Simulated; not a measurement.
# CH3AlSn: results and run times by method

CH3AlSn has 6 atoms, and is taken here as neutral and with spin multiplicity 1. A run at the r²SCAN-D4/def2-SVP level (73 basis functions) took 1.4 s, on 2 threads of an Arm Neoverse V2. Every run below took under ten seconds.

Neighbour distances include: Sn–C 2.29 Å, Al–C 1.88 Å, Sn–H 1.86 Å, Al–H 1.60 Å. Single points, run with an electronic-structure code. Hardware for each run: 2 threads of an Arm Neoverse V2.
- r²SCAN-D4 (def2-SVP, 73 functions; no search from other starts; core potential): 1.4 s; energy −496.43611 hartree
- HF (STO-3G, 44 functions): 0.36 s; energy −6241.23748 hartree

No ratio is drawn from the two times, since the runs differ in settings.

The r²SCAN-D4/def2-SVP run was launched with `dft run input.yaml --threads 2 --pin off --max-ram 4350MiB --events-out events.jsonl --progress --plain --runs-dir runs`.

Times are wall-clock times, each measured once on a shared host, where other jobs can slow it. The times of the program are those of a development build of December 2026. Unless noted, its times include a search for a lower state from other starts. Results belong to these settings; their convergence is not shown here.
